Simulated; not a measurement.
What BLYP and CCSD(T) cost for C3H7AlO

C3H7AlO (SMILES C[C]1(C)[O][AlH]1) has 12 atoms, and is taken here as neutral and with spin multiplicity 1. A run at the CCSD(T)/def2-TZVPP level (264 basis functions) took 2.7 min, on 4 threads of an Arm Neoverse V1.

Neighbour distances include: Al–O 1.71 Å, Al–C 1.90 Å, C–O 1.49 Å, C–C 1.50 Å. Single points, run with an electronic-structure code. Each run used 4 threads of an Arm Neoverse V1.

Method     Basis                       Energy (hartree)  Correlation energy (hartree)  HOMO–LUMO gap (eV)  Dipole (D)  Wall time  Notes
BLYP-D4    def2-TZVPP (264 functions)  −436.19083        –                             3.12                –           2.3 s
revPBE-D4  def2-TZVPP (264 functions)  −436.15859        –                             3.17                –           2.3 s
B97M-V     def2-TZVPP (264 functions)  −436.17076        –                             3.48                –           10 s
r²SCAN-D4  def2-TZVPP (264 functions)  −436.10920        –                             3.60                2.10        5.5 s      also forces
BHLYP-D4   def2-TZVPP (264 functions)  −436.13722        –                             6.76                –           3.2 s
HSE06-D4   def2-TZVPP (264 functions)  −435.89055        –                             4.22                –           3.3 s
PBE0-D4    def2-TZVPP (264 functions)  −435.90774        –                             4.98                –           3.2 s
PBE-QIDH   def2-TZVPP (264 functions)  −435.78448        –                             –                   –           6.5 s      9 frozen orbitals
MP2        def2-QZVPP (508 functions)  −435.41680        −0.89375                      –                   –           26 s       9 frozen orbitals
RPA@PBE    def2-TZVPP (264 functions)  −435.82593        −1.37867                      –                   –           7.5 s      9 frozen orbitals
CCSD(T)    def2-TZVPP (264 functions)  −435.41587        −0.90936                      –                   –           2.7 min    9 frozen orbitals

With matching settings and hardware, PBE-QIDH/def2-TZVPP took about 2.9 times as long as BLYP-D4/def2-TZVPP, RPA@PBE/def2-TZVPP about 3.3 times and CCSD(T)/def2-TZVPP about 72 times. No ratio to BLYP-D4/def2-TZVPP is drawn for r²SCAN-D4/def2-TZVPP or MP2/def2-QZVPP, since the runs differ in settings.

Times are wall-clock times, each measured once on a shared host, where other jobs can slow it. The program was a development build of December 2026, and later builds may differ in speed. Unless noted, its times include a search for a lower state from other starts. Results belong to these settings; their convergence is not shown here.
